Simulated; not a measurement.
# C3H7LiZn at 2 levels of theory: results, times and hardware

C3H7LiZn has 12 atoms, and is taken here as neutral and with spin multiplicity 1. A run at the r²SCAN-D4/def2-SVP level (117 basis functions) needed 1.6 s, on 2 threads of an Intel Xeon at 2.7 GHz.

Neighbour distances: C–C 1.53 Å, Li–C 1.91 Å, C–H 1.09 to 1.10 Å. No bond of normal length joins C3H7Li and Zn, which come within 10.91 Å. Single points, run with an electronic-structure code. Hardware for each run: 2 threads of an Intel Xeon at 2.7 GHz.
- r²SCAN-D4 (def2-SVP, 117 functions; no search from other starts): 1.6 s; energy −1904.93558 hartree
- HF (STO-3G, 45 functions): 3.9 s; energy −1880.74926 hartree

No ratio is drawn from the two times, since the runs differ in settings.

The r²SCAN-D4/def2-SVP run was launched with `dft run input.yaml --threads 2 --pin off --max-ram 4350MiB --events-out events.jsonl --progress --plain --runs-dir runs`.

Times are wall-clock times, each measured once on a shared host, where other jobs can slow it. The program was a development build of December 2026, and later builds may differ in speed. Unless noted, its times include a search for a lower state from other starts. Results belong to these settings; their convergence is not shown here.
